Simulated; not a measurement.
# HgIn2Te4 at 2 levels of theory: results, times and hardware

The system is a periodic cell of composition HgIn2Te4. A relaxation of cell and atoms at the r²SCAN+rVV10 level (7 atoms, 6×6×4 k mesh) finished in 9.5 min, on 2 threads of an AMD EPYC 7R13 (Zen 3). Every run below took under ten minutes.

Starting cell: 7 atoms, edges of 7.808, 7.808 and 7.732 Å, angles of 109.8°, 109.8° and 31.1°, 32.61 Å³ per atom. Relaxation of cell and atoms, computed with an electronic-structure code. Settings: plane waves to 500 eV with PAW; a 6×6×4 k mesh; no spin polarisation. r²SCAN+rVV10 took 9.5 min on 2 threads of an AMD EPYC 7R13 (Zen 3). Result: relaxed volume 33.49 Å³/atom, gap 0.49 eV.

Starting cell: 14 atoms, space group P1, edges of 7.833, 7.895 and 15.558 Å, angles of 110.3°, 110.4° and 30.4°, 32.46 Å³ per atom. Relaxation of cell and atoms, run with an electronic-structure code. Settings: plane waves to 420 eV with PAW; a 4×4×2 k mesh; no spin polarisation. PBEsol took 65 s on one NVIDIA H100 GPU and 2 threads of an AMD EPYC 7R13 (Zen 3). Result: relaxed volume 32.34 Å³/atom, gap 0.29 eV.

The r²SCAN+rVV10 run was launched with `dft run input.yaml --threads 2 --pin off --max-ram 29491MiB --backend cpu --events-out ev --progress --plain --runs-dir out`.

Times are wall-clock times, each measured once on a shared host, where other jobs can slow it. Other jobs may have used the GPU too. The times of the program are those of a development build of December 2026. Gaps are read on the k mesh, which can miss the band edges. The results hold for the settings shown, and need not be converged.
